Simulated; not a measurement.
# What PBE and HSE06 cost for Hf27TiO54Cl4

The system is a slab of composition Hf27TiO54Cl4. A run at the HSE06-D3(BJ) level (86 atoms, 1×1×1 k mesh) took 33 s, on one NVIDIA H100 GPU and 4 threads of an AMD EPYC 7R13 (Zen 3). Every run below took under a minute.

Cell: 86 atoms, edges of 10.776, 10.776 and 22.832 Å, angles of 90°, 90° and 60°. Single points, computed with an electronic-structure code. Settings: a 1×1×1 k mesh; no spin polarisation. Hardware for each run: one NVIDIA H100 GPU and 4 threads of an AMD EPYC 7R13 (Zen 3).

| Method | Basis | Gap (eV) | Largest force (eV/Å) | Wall time | Notes |
| --- | --- | --- | --- | --- | --- |
| PBE | PAW, 420 eV | 3.04 | 0.604 | 3.5 s | also forces |
| RPBE | PAW, 420 eV | 3.06 | 0.820 | 5.3 s | also forces |
| r²SCAN | PAW, 500 eV | 3.38 | 0.748 | 12 s | also forces |
| HSE06-D3(BJ) | PAW, 420 eV | 4.51 | – | 33 s |  |

No ratio to PBE is drawn for r²SCAN or HSE06-D3(BJ), since the runs differ in settings. From PBE to HSE06-D3(BJ) the gap goes from 3.04 to 4.51 eV. The forces show that the atoms are well away from equilibrium.

Times are wall-clock times, each measured once on a host shared with other jobs, which makes it rough. Other jobs may have used the GPU too. The program was a development build of December 2026, and later builds may differ in speed. Gaps lie between the cell's highest filled and lowest empty level on the k mesh. The results hold for the settings shown, and need not be converged.
